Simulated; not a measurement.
# What PBE and r²SCAN cost for BC7

The system is a crystal of composition BC7. A run at the r²SCAN level (8 atoms, 6×6×8 k mesh) took 13 s, on 1 thread of an Arm Neoverse V2. Every run below took under five minutes.

Cell: 8 atoms, space group P-6m2, edges of 5.041, 5.041 and 3.814 Å, angles of 90°, 90° and 120°, 10.49 Å³ per atom. Single points with forces and stress, run with an electronic-structure code. Settings: a 6×6×8 k mesh; no spin polarisation. Each one ran with 1 thread of an Arm Neoverse V2.
- PBE (plane waves to 420 eV with PAW; also bands on a path, DOS, Bader charges, populations and fields on a grid): 1.7 min; no gap, pressure 0.0 GPa, largest force 0.000 eV/Å
- r²SCAN (plane waves to 500 eV with PAW): 13 s; no gap, pressure −3.1 GPa, largest force 0.110 eV/Å

No cost ratio is given, since the runs differ in settings.

The r²SCAN run was launched with `dft run input.yaml --threads 1 --pin off --max-ram 2560MiB --backend cpu --events-out ev --progress --plain --runs-dir out`.

Times are wall-clock times, each measured once on a host shared with other jobs, which makes it rough. The program was a development build of December 2026, and later builds may differ in speed. The results hold for the settings shown, and need not be converged.
